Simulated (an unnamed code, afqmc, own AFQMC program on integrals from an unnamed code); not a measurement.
Timings for BS: PBE, CCSD(T) and more

BS has 2 atoms, and is taken here as neutral and with spin multiplicity 4, which need not be its ground state. A run at the CCSD(T)/def2-QZVPP level (127 basis functions) took 20 s in the unnamed code, on 4 threads of an Arm Neoverse V2.

Neighbour distances: B–S 1.61 Å. Single points, run with the unnamed code.

Method          Basis                       Energy (hartree)  Correlation energy (hartree)  Wall time  Hardware                                            Notes
LDA             cc-pVTZ (64 functions)      −421.16997        –                             2.4 s      1 thread, Arm Neoverse V2                           unrestricted
PBE             cc-pVTZ (64 functions)      −422.62349        –                             3.5 s      1 thread, Arm Neoverse V2                           unrestricted
r²SCAN          cc-pVTZ (64 functions)      −422.80049        –                             6.5 s      1 thread, Arm Neoverse V2                           unrestricted
HF              cc-pVTZ (64 functions)      −422.07515        –                             1.1 s      1 thread, Arm Neoverse V2                           unrestricted
B3LYP           cc-pVTZ (64 functions)      −422.85468        –                             3.4 s      1 thread, Arm Neoverse V2                           unrestricted
HSE06           cc-pVTZ (64 functions)      −422.65549        –                             4.3 s      1 thread, Arm Neoverse V2                           unrestricted
ωB97M-V         cc-pVTZ (64 functions)      −422.79753        –                             10 s       1 thread, Arm Neoverse V2                           unrestricted
B2PLYP          cc-pVTZ (64 functions)      −422.68319        –                             3.3 s      1 thread, Arm Neoverse V2                           6 frozen orbitals; unrestricted
MP2             cc-pVDZ (32 functions)      −422.18816        −0.13519                      0.51 s     1 thread, Arm Neoverse V2                           6 frozen orbitals; unrestricted
RPA@PBE         cc-pVTZ (64 functions)      −422.41763        −0.35979                      5.5 s      1 thread, Arm Neoverse V2                           6 frozen orbitals; unrestricted
SC-NEVPT2(7,5)  def2-mTZVP (41 functions)   −422.23574        –                             1.6 s      1 thread, Arm Neoverse V1                           restricted open-shell; no search from other starts; also forces
CCSD(T)         cc-pVTZ (64 functions)      −422.29415        −0.21898                      7.0 s      1 thread, Arm Neoverse V2                           6 frozen orbitals; unrestricted
CCSD(T)         def2-QZVPP (127 functions)  −422.31923        −0.23601                      20 s       4 threads, Arm Neoverse V2                          6 frozen orbitals; unrestricted
full CI         cc-pVDZ (32 functions)      −422.22981        –                             23 s       1 × NVIDIA H100 + 5 threads, AMD EPYC 7R13 (Zen 3)  6 frozen orbitals; restricted open-shell

No ratio to PBE/cc-pVTZ is drawn for the higher levels, because of different hardware or settings or searches for a lower state.

The geometry is the same as above. Single point, run with afqmc (an in-house AFQMC program). Settings: 6-31G (22 functions); unrestricted; 9 correlated electrons; integrals made beforehand. AFQMC/HF (phaseless, with the HF trial state; statistical error 0.54 millihartree) result: energy −422.05688 hartree.

The CCSD(T)/def2-QZVPP run was launched with:
    dft run in.yaml --threads 4 --pin off --events-out ev --progress --plain --max-ram 9574MiB

Each time is the wall time of a single run on a shared host, where other jobs can slow it. Other jobs may have used the GPU too. The times of the unnamed code are those of a development build of December 2026. Unless noted, its times include a search for a lower state from other starts. Results belong to these settings; their convergence is not shown here.
